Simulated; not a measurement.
Timings for C6H7GeN: r²SCAN, CCSD(T) and more

C6H7GeN (SMILES C#Cc1c[nH]c[c]1[GeH3]) has 15 atoms, and is taken here as neutral and with spin multiplicity 1. A run at the CCSD(T)/def2-SVP level (165 basis functions) finished in 3.2 min, on 2 threads of an Intel Xeon at 2.5 GHz (Skylake/Cascade Lake).

Neighbour distances include: Ge–C 1.94 Å, C–N 1.37 Å, C–C 1.21 to 1.45 Å, Ge–H 1.54 Å. Single points, computed with an electronic-structure code. Each one ran with 2 threads of an Intel Xeon at 2.5 GHz (Skylake/Cascade Lake).

Method   Basis                       Energy (hartree)  Correlation energy (hartree)  Wall time  Notes
MP2      def2-TZVPP (363 functions)  −2362.51856       −1.39957                      74 s       16 frozen orbitals
CCSD(T)  def2-SVP (165 functions)    −2361.80286       −1.26100                      3.2 min    16 frozen orbitals

No cost ratio is given, since the runs differ in settings.

Another geometry was used too. Neighbour distances include: Ge–C 1.93 Å, C–N 1.36 Å, C–C 1.20 to 1.43 Å, Ge–H 1.49 Å. Single point, run with an electronic-structure code. Settings: def2-SVP (165 functions); no search from other starts. r²SCAN-D4 took 9.3 s on 2 threads of an Intel Xeon at 2.5 GHz (Skylake/Cascade Lake). Result: energy −2363.87795 hartree, HOMO–LUMO gap 4.87 eV.

The CCSD(T)/def2-SVP run was launched with:
    dft run input.yaml --threads 2 --pin off --max-ram 5220MiB --events-out events.jsonl --progress --plain --runs-dir runs

Times are wall-clock times, each measured once on a shared host, where other jobs can slow it. The times of the program are those of a development build of December 2026. Unless noted, its times include a search for a lower state from other starts. The results hold for the settings shown, and need not be converged.
